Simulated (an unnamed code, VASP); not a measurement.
# How long does G₀W₀+BSE@PBE take for LiBr?

The system is a crystal of composition LiBr. A run at the G₀W₀+BSE@PBE level (2 atoms, 5×5×5 k mesh) needed 3.0 min in VASP, with 1 MPI rank on an Intel Xeon Platinum 8559C (Emerald Rapids).

Cell: 2 atoms, space group Fm-3m, edges of 3.890 Å, angles of 60°, 20.81 Å³ per atom. Single points, computed with VASP 6.6.1. Settings: no spin polarisation.

| Method | Basis | k mesh | Gap (eV) | Lowest direct exciton (eV) | Pressure (GPa) | Correlation energy (eV/atom) | Wall time | Hardware | Notes |
| --- | --- | --- | --- | --- | --- | --- | --- | --- | --- |
| PBE | PAW (Br_GW, Li_GW), 450 eV | 5×5×5 | 4.91 | – | 0.2 | – | 3.5 s | 1 MPI rank, AMD EPYC 9R45 (Zen 5) |  |
| r²SCAN | PAW (Br, Li_sv), 830 eV | 6×6×6 | 5.87 | – | −0.7 | – | 2.4 min | 1 MPI rank, Intel Xeon Platinum 8259CL (Cascade Lake) |  |
| HSE06 | PAW (Br, Li_sv), 650 eV | 4×4×4 | 6.18 | – | −0.4 | – | 95 s | 1 MPI rank, AMD EPYC 9R45 (Zen 5) |  |
| HSE06 | PAW (Br, Li_sv), 650 eV | 5×5×5 | 6.15 | – | −0.5 | – | 18 min | 1 × NVIDIA H100 + 1 MPI rank, AMD EPYC 7R13 (Zen 3) |  |
| PBE0 | PAW (Br, Li_sv), 520 eV | 6×6×6 | 6.85 | – | – | – | 6.1 min | 4 MPI ranks, AMD EPYC 9R45 (Zen 5) | PRECFOCK = Fast; also bands on a path |
| RPA@PBE | PAW (Br_GW, Li_GW), 350 eV | 4×4×4 | – | – | – | −5.660 | 4.6 min | 1 MPI rank, Intel Xeon Platinum 8559C (Emerald Rapids) | response to 200 eV, extrapolated; PRECFOCK = Fast |
| G₀W₀@PBE | PAW (Br_GW, Li_GW), 450 eV | 5×5×5 | 7.21 | – | – | – | 4.7 min | 1 MPI rank, AMD EPYC 9R45 (Zen 5) | 261 bands; screening to 150 eV; PRECFOCK = Fast |
| QSGW₀@LDA | PAW (Br_GW, Li_GW), 500 eV | 4×4×4 | 7.54 | – | – | – | 12 min | 1 MPI rank, Intel Xeon 6975P-C (Granite Rapids) | 261 bands; screening to 150 eV; 4 iterations; PRECFOCK = Fast |
| evGW₀@PBE | PAW (Br_GW, Li_GW), 450 eV | 5×5×5 | 7.60 | – | – | – | 13 min | 1 MPI rank, Intel Xeon Platinum 8559C (Emerald Rapids) | 261 bands; screening to 150 eV; 4 iterations; PRECFOCK = Fast |
| G₀W₀+BSE@PBE | PAW (Br_GW, Li_GW), 500 eV | 5×5×5 | 7.15 | 6.32 | – | – | 3.0 min | 1 MPI rank, Intel Xeon Platinum 8559C (Emerald Rapids) | 188 bands; screening to 120 eV; BSE over 3 filled and 4 empty bands; PRECFOCK = Fast in GW |

No ratio to PBE is drawn for the higher levels, since the runs differ in hardware or settings. The 7.21 eV of G₀W₀@PBE is a quasiparticle gap; its starting point has 4.91 eV. The exciton of G₀W₀+BSE@PBE is to be compared with that run's direct quasiparticle gap of 7.15 eV. The times of r²SCAN, HSE06 (CPU), HSE06 (GPU) and PBE0 include a first step with PBE, which took 26 s, 3.8 s, 29 s and 2.8 s. Of the 3.0 min for G₀W₀+BSE@PBE, the GW step itself took 2.2 min and the BSE step took 23 s. A busy host probably lengthened the runs of HSE06 (GPU) and evGW₀@PBE.

Another cell: 2 atoms, space group Fm-3m, edges of 3.874 Å, angles of 60°, 20.56 Å³ per atom. Single points, run with the unnamed code. Settings: a 6×6×6 k mesh; no spin polarisation.

| Method | Basis | Gap (eV) | Pressure (GPa) | Correlation energy (eV/atom) | Hardware | Notes |
| --- | --- | --- | --- | --- | --- | --- |
| PBE | PAW, 420 eV | 4.99 | 0.5 | – | 4 threads, Arm Neoverse N1 | also forces and stress |
| r²SCAN | PAW, 500 eV | 5.88 | 0.0 | – | 2 threads, Arm Neoverse V2 | also forces and stress |
| PBE0 | PAW, 420 eV | 6.90 | −0.1 | – | 1 × NVIDIA H100 + 2 threads, AMD EPYC 7R13 (Zen 3) | also forces, stress and bands on a path |
| RPA@PBE | norm-conserving potentials, 1034 eV | – | – | −6.577 | 1 × NVIDIA H100 + 2 threads, AMD EPYC 7R13 (Zen 3) | response to 480 eV, extrapolated |
| G₀W₀@PBE | PAW, 420 eV | 7.33 | – | – | 1 × NVIDIA H100 + 2 threads, AMD EPYC 7R13 (Zen 3) | 559 empty bands; screening to 300 eV; contour deformation |

No ratio to PBE is drawn for the higher levels, since the runs differ in hardware and settings. From PBE to PBE0 the gap goes from 4.99 to 6.90 eV. The 7.33 eV of G₀W₀@PBE is a quasiparticle gap; its starting point has 4.99 eV.

Starting cell: 2 atoms, space group Fm-3m, edges of 3.890 Å, angles of 60°, 20.81 Å³ per atom. Relaxations of cell and atoms, run with VASP 6.6.1. Settings: no spin polarisation.

| Method | Basis | k mesh | Relaxed volume (Å³/atom) | Gap (eV) | Wall time | Hardware |
| --- | --- | --- | --- | --- | --- | --- |
| PBEsol | PAW (Br, Li_sv), 750 eV | 16×16×16 | 19.79 | 4.98 | 4.1 min | 1 MPI rank, Intel Xeon 6975P-C (Granite Rapids) |
| r²SCAN | PAW (Br, Li_sv), 830 eV | 6×6×6 | 20.46 | 5.95 | 85 s | 1 MPI rank, Intel Xeon 6975P-C (Granite Rapids) |
| HSE06 | PAW (Br, Li_sv), 750 eV | 6×6×6 | 20.44 | 6.23 | 25 min | 1 × NVIDIA H100 + 1 MPI rank, AMD EPYC 7R13 (Zen 3) |

No ratio to PBEsol is drawn for r²SCAN or HSE06, since the runs differ in hardware or settings. The times of r²SCAN and HSE06 include a first relaxation with PBE, which took 13 s and 17 s. A busy host probably lengthened the run of HSE06.

Each step of the G₀W₀+BSE@PBE run was launched with `mpirun -np 1 vasp_std > vasp.out`.

Times are wall-clock times, each measured once on a host shared with other jobs, which makes it rough. Other jobs may have used the GPU too. The unnamed code was a development build of December 2026. Gaps are read on the k mesh, which can miss the band edges. The results hold for the settings shown, and need not be converged.
